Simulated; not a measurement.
# Ti3Al5: results and run times by method

Ti3Al5 has 8 atoms, and is taken here with a charge of +1 and with spin multiplicity 1. A run at the MP2/def2-TZVP level (320 basis functions) took 3.9 min, on 4 threads of an Arm Neoverse V1, building on an earlier run. Every run below took under five minutes.

Neighbour distances: Ti–Ti 2.44 to 2.62 Å, Ti–Al 2.56 to 3.22 Å, Al–Al 2.56 to 2.92 Å. Single points, run with an electronic-structure code. Settings: no search from other starts. Each run used 4 threads of an Arm Neoverse V1.

| Method | Basis | Energy (hartree) | Correlation energy (hartree) | HOMO–LUMO gap (eV) | Wall time | Notes |
| --- | --- | --- | --- | --- | --- | --- |
| PBE-D4 | def2-TZVP (320 functions) | −3759.06200 | – | 0.23 | 17 s | started from an earlier run; also forces |
| r²SCAN-D4 | def2-TZVP (320 functions) | −3760.09608 | – | 0.38 | 34 s | started from an earlier run |
| HF | def2-TZVP (320 functions) | −3754.30616 | – | 5.93 | 1.7 min | started from an earlier run |
| B3LYP-D4 | 6-31G (146 functions) | −3760.01533 | – | 1.44 | 14 s |  |
| LC-ωPBE | def2-TZVP (320 functions) | −3759.12963 | – | 5.45 | 71 s | started from an earlier run |
| PBE0-D4 | def2-TZVP (320 functions) | −3759.11079 | – | 1.68 | 38 s | started from an earlier run |
| MP2 | def2-TZVP (320 functions) | −3755.82147 | −1.51525 | – | 3.9 min | 40 frozen orbitals; started from an earlier run |

No ratio to PBE-D4/def2-TZVP is drawn for the higher levels, since the runs differ in settings.

The MP2/def2-TZVP run was launched with `dft run in.yaml --threads 4 --pin off --events-out ev --progress --plain --max-ram 6963MiB`.

Times are wall-clock times, each measured once on a shared host, where other jobs can slow it. The times of the program are those of a development build of December 2026. Results belong to these settings; their convergence is not shown here.
